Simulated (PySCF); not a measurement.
Timings for C3H5F3OSi2: KT2 and PBE0

C3H5F3OSi2 (SMILES C#C[SiH2]O[SiH2]C(F)(F)F) has 14 atoms, and is taken here as neutral and with spin multiplicity 1. A run at the PBE0/def2-SVP level (159 basis functions) finished in 8.5 s in PySCF, on 1 thread of an Arm Neoverse V2. Every run below took under a minute.

Neighbour distances include: Si–O 1.59 to 1.65 Å, Si–C 1.85 to 1.95 Å, C–F 1.35 Å, C–C 1.20 Å. Single point, run with PySCF 2.14.0 (with in-house routines). Settings: def2-SVP (159 functions); density fitting; continuum solvent, methanol. PBE0 took 8.5 s on 1 thread of an Arm Neoverse V2. Result: energy −1069.77352 hartree, HOMO–LUMO gap 7.94 eV, dipole 3.55 D.

The geometry is the same as above. NMR calculation with field gradients, run with PySCF 2.14.0 (with in-house routines). Settings: pcSseg-1 (192 functions); density fitting; continuum solvent, methanol. KT2 took 18 s on 1 thread of an Arm Neoverse V2. Result: mean C shielding 81.2 ppm, mean H shielding 26.76 ppm, HOMO–LUMO gap 5.56 eV.

Times are wall-clock times, each measured once on a shared host, where other jobs can slow it. Results belong to these settings; their convergence is not shown here.
